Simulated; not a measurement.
How long does CCSD(T) take for BPH?

BPH has 3 atoms, and is taken here as neutral and with spin multiplicity 6, which need not be its ground state. A run at the CCSD(T)/def2-QZVPP level (157 basis functions) finished in 10 s, on 4 threads of an Arm Neoverse V1. Every run below took under a minute.

Neighbour distances: B–P 1.86 Å, P–H 1.44 Å. Single points, computed with an electronic-structure code. Settings: unrestricted.

Method    Basis                       Energy (hartree)  Correlation energy (hartree)  Wall time  Hardware                                            Notes
PBE       cc-pVDZ (37 functions)      −366.23089        –                             0.58 s     1 thread, AMD EPYC 7R13 (Zen 3)
r²SCAN    cc-pVDZ (37 functions)      −366.40377        –                             1.3 s      1 thread, AMD EPYC 7R13 (Zen 3)
HF        cc-pVDZ (37 functions)      −365.72611        –                             0.27 s     1 thread, AMD EPYC 7R13 (Zen 3)
B3LYP     cc-pVDZ (37 functions)      −366.44300        –                             0.76 s     1 thread, AMD EPYC 7R13 (Zen 3)
PBE0      cc-pVDZ (37 functions)      −366.27189        –                             0.76 s     1 thread, AMD EPYC 7R13 (Zen 3)
ωB97M-V   cc-pVDZ (37 functions)      −366.38094        –                             2.7 s      1 thread, AMD EPYC 7R13 (Zen 3)
B2PLYP    cc-pVDZ (37 functions)      −366.26149        –                             0.91 s     1 thread, AMD EPYC 7R13 (Zen 3)                     6 frozen orbitals
RPA@PBE   cc-pVDZ (37 functions)      −365.95587        −0.24538                      0.70 s     1 thread, AMD EPYC 7R13 (Zen 3)                     6 frozen orbitals
CCSD(T)   cc-pVDZ (37 functions)      −365.86749        −0.14138                      1.2 s      1 thread, AMD EPYC 7R13 (Zen 3)                     6 frozen orbitals
CCSD(T)   def2-QZVPP (157 functions)  −365.94314        −0.18814                      10 s       4 threads, Arm Neoverse V1                          6 frozen orbitals
CCSDT(Q)  cc-pVDZ (37 functions)      −365.86866        −0.14256                      7.5 s      1 thread, AMD EPYC 7R13 (Zen 3)                     6 frozen orbitals
CCSDTQ    cc-pVDZ (37 functions)      −365.86870        −0.14259                      19 s       1 × NVIDIA H100 + 2 threads, AMD EPYC 7R13 (Zen 3)  6 frozen orbitals

No ratio to PBE/cc-pVDZ is drawn for the higher levels, because of different hardware or settings or searches for a lower state. CCSDTQ/cc-pVDZ lies 1.21 millihartree below CCSD(T)/cc-pVDZ.

The CCSD(T)/def2-QZVPP run was launched with:
    dft run in.yaml --threads 4 --pin off --events-out ev --progress --plain --max-ram 9574MiB

Times are wall-clock times, each measured once on a host shared with other jobs, which makes it rough. Other jobs may have used the GPU too. The program was a development build of December 2026, and later builds may differ in speed. Unless noted, its times include a search for a lower state from other starts. The results hold for the settings shown, and need not be converged.
